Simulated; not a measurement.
# The cost of calculations on MoN2

The system is a crystal of composition MoN2. A run at the r²SCAN level (6 atoms, 9×9×2 k mesh) took 15 s, on 1 thread of an Intel Xeon at 2.5 GHz (Skylake/Cascade Lake). Every run below took under a minute.

Cell: 6 atoms, space group P6_3/mmc, edges of 2.757, 2.757 and 9.910 Å, angles of 90°, 90° and 120°, 10.87 Å³ per atom. Single points with forces and stress, run with an electronic-structure code. Settings: a 9×9×2 k mesh; no spin polarisation. Each run used 1 thread of an Intel Xeon at 2.5 GHz (Skylake/Cascade Lake).
- PBE (plane waves to 420 eV with PAW): 5.2 s; no gap, pressure 17.4 GPa, largest force 1.603 eV/Å
- PBEsol (plane waves to 420 eV with PAW): 4.8 s; no gap, pressure 9.7 GPa, largest force 1.863 eV/Å
- r²SCAN (plane waves to 500 eV with PAW): 15 s; no gap, pressure 14.1 GPa, largest force 1.968 eV/Å

No ratio to PBE is drawn for r²SCAN, since the runs differ in settings. The forces show that the atoms are well away from equilibrium.

The r²SCAN run was launched with `dft run input.yaml --threads 1 --pin off --max-ram 3072MiB --backend cpu --events-out ev --progress --plain --runs-dir out`.

Times are wall-clock times, each measured once on a host shared with other jobs, which makes it rough. The times of the program are those of a development build of December 2026. The results hold for the settings shown, and need not be converged.
